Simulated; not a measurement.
# What PBE and PBE0 cost for In3As3

In3As3 has 6 atoms, and is taken here with a charge of +1 and with spin multiplicity 2. A run at the PBE0-D4/def2-TZVP level (294 basis functions) took 22 s, on 4 threads of an Intel Xeon Platinum 8488C (Sapphire Rapids), building on an earlier run.

Neighbour distances: In–As 2.91 to 2.93 Å, As–As 2.35 to 2.42 Å. Single points, computed with an electronic-structure code. Settings: def2-TZVP (294 functions); unrestricted; no search from other starts; core potential; started from an earlier run. Each one ran with 4 threads of an Intel Xeon Platinum 8488C (Sapphire Rapids).

| Method | Energy (hartree) | Wall time | Notes |
| --- | --- | --- | --- |
| PBE-D4 | −7277.05138 | 8.5 s | also forces |
| r²SCAN-D4 | −7278.19479 | 18 s |  |
| PBE0-D4 | −7277.21072 | 22 s |  |

No ratio to PBE-D4 is drawn for r²SCAN-D4 or PBE0-D4, since the runs differ in settings.

The PBE0-D4 run was launched with `dft run in.yaml --threads 4 --pin off --events-out ev --progress --plain --max-ram 6963MiB`.

Each time is the wall time of a single run on a shared host, where other jobs can slow it. The program was a development build of December 2026, and later builds may differ in speed. The results hold for the settings shown, and need not be converged.
